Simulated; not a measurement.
# NaSiH4O: results and run times by method

NaSiH4O has 7 atoms, and is taken here with a charge of +1 and with spin multiplicity 1. A geometry optimisation at the PBE0-D4/def2-TZVP level (124 basis functions) took 20 s, on 2 threads of an Arm Neoverse V2. Every run below took under a minute.

Neighbour distances at the start: Si–O 1.75 Å, Na–O 2.20 Å, Si–H 1.50 Å, O–H 0.98 Å. Geometry optimisation, computed with an electronic-structure code. Settings: def2-TZVP (124 functions). PBE0-D4 took 20 s on 2 threads of an Arm Neoverse V2. Result: energy −529.00856 hartree.

Neighbour distances at the start: Si–O 1.66 Å, Na–O 2.67 Å, Si–H 1.45 to 1.51 Å, O–H 0.96 Å. Geometry optimisation, run with an electronic-structure code. Settings: def2-SVP (67 functions). PBE-D4 took 10 s on 2 threads of an Arm Neoverse V2. Result: energy −528.70252 hartree.

The PBE0-D4/def2-TZVP run was launched with `dft run in.yaml --threads 2 --pin off --events-out ev --progress --plain --max-ram 5222MiB`.

Times are wall-clock times, each measured once on a shared host, where other jobs can slow it. The program was a development build of December 2026, and later builds may differ in speed. Unless noted, its times include a search for a lower state from other starts. The results hold for the settings shown, and need not be converged.
